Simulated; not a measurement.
# GeN2: results and run times by method

GeN2 has 3 atoms, and is taken here as neutral and with spin multiplicity 3, which need not be its ground state. A run at the CCSDT(Q)/cc-pVDZ level (55 basis functions) took 44 s, on 1 thread of an Arm Neoverse V1. Every run below took under a minute.

Neighbour distances: Ge–N 1.96 Å, N–N 1.12 Å. Single points, computed with an electronic-structure code.

| Method | Basis | Energy (hartree) | Correlation energy (hartree) | Dipole (D) | Wall time | Hardware | Notes |
| --- | --- | --- | --- | --- | --- | --- | --- |
| PBE | cc-pVDZ (55 functions) | −2186.01599 | – | – | 1.7 s | 1 thread, Arm Neoverse V1 | unrestricted |
| B97M-V | cc-pVDZ (55 functions) | −2186.03032 | – | – | 6.5 s | 1 thread, Arm Neoverse V1 | unrestricted |
| r²SCAN | cc-pVDZ (55 functions) | −2186.37602 | – | 0.20 | 5.5 s | 1 thread, Arm Neoverse V1 | unrestricted; also forces |
| HF | cc-pVDZ (55 functions) | −2184.22617 | – | – | 1.4 s | 1 thread, Arm Neoverse V1 | unrestricted |
| B3LYP | cc-pVDZ (55 functions) | −2186.48711 | – | – | 2.3 s | 1 thread, Arm Neoverse V1 | unrestricted |
| r²SCANh | cc-pVDZ (55 functions) | −2186.35836 | – | – | 5.5 s | 1 thread, Arm Neoverse V1 | unrestricted |
| ωB97M-V | cc-pVDZ (55 functions) | −2186.30117 | – | 0.35 | 11 s | 1 thread, Arm Neoverse V1 | unrestricted; also forces |
| B2PLYP | cc-pVDZ (55 functions) | −2185.93003 | – | – | 3.2 s | 1 thread, Arm Neoverse V1 | 16 frozen orbitals; unrestricted |
| RPA@PBE | cc-pVDZ (55 functions) | −2184.75662 | −0.57600 | – | 2.5 s | 1 thread, Arm Neoverse V1 | 16 frozen orbitals; unrestricted |
| FIC-NEVPT4(SD)(6,4) | STO-3G (28 functions) | −2159.31416 | – | – | 0.72 s | 1 thread, Arm Neoverse V1 | frozen core; restricted open-shell |
| CCSD(T) | cc-pVDZ (55 functions) | −2184.61887 | −0.39283 | – | 8.0 s | 1 thread, Arm Neoverse V1 | 16 frozen orbitals; unrestricted; density fitting; also forces |
| CCSD(T) | def2-TZVPP (110 functions) | −2184.76526 | −0.48636 | – | 21 s | 1 × NVIDIA H100 + 2 threads, AMD EPYC 7R13 (Zen 3) | 16 frozen orbitals; restricted open-shell |
| CCSDT(Q) | cc-pVDZ (55 functions) | −2184.62211 | −0.39594 | – | 44 s | 1 thread, Arm Neoverse V1 | 16 frozen orbitals; unrestricted |

No ratio to PBE/cc-pVDZ is drawn for the higher levels, because of different hardware or settings or searches for a lower state. ⟨S²⟩ of the unrestricted determinant reaches 2.19, against 2.00 for a pure spin state. A busy host probably lengthened the run of CCSD(T)/def2-TZVPP.

Another geometry was used too. Neighbour distances: Ge–N 1.96 Å, N–N 1.13 Å. The geometry need not be a minimum. Single points, run with an electronic-structure code. Settings: cc-pVDZ (55 functions); unrestricted. Hardware for each run: 1 thread of an Arm Neoverse V1.

| Method | Energy (hartree) | Correlation energy (hartree) | Wall time | Notes |
| --- | --- | --- | --- | --- |
| PBE | −2186.01662 | – | 1.7 s |  |
| MP2 | −2184.58648 | −0.36217 | 2.8 s | 11 frozen orbitals; also forces |

No cost ratio is given, since the runs differ in settings. ⟨S²⟩ of the unrestricted determinant reaches 2.23, against 2.00 for a pure spin state.

The CCSDT(Q)/cc-pVDZ run was launched with `dft run in.yaml --threads 1 --pin off --events-out ev --progress --plain --max-ram 2393MiB`.

Each time is the wall time of a single run on a host shared with other jobs, which makes it rough. Other jobs may have used the GPU too. The times of the program are those of a development build of December 2026. Unless noted, its times include a search for a lower state from other starts. The results hold for the settings shown, and need not be converged.
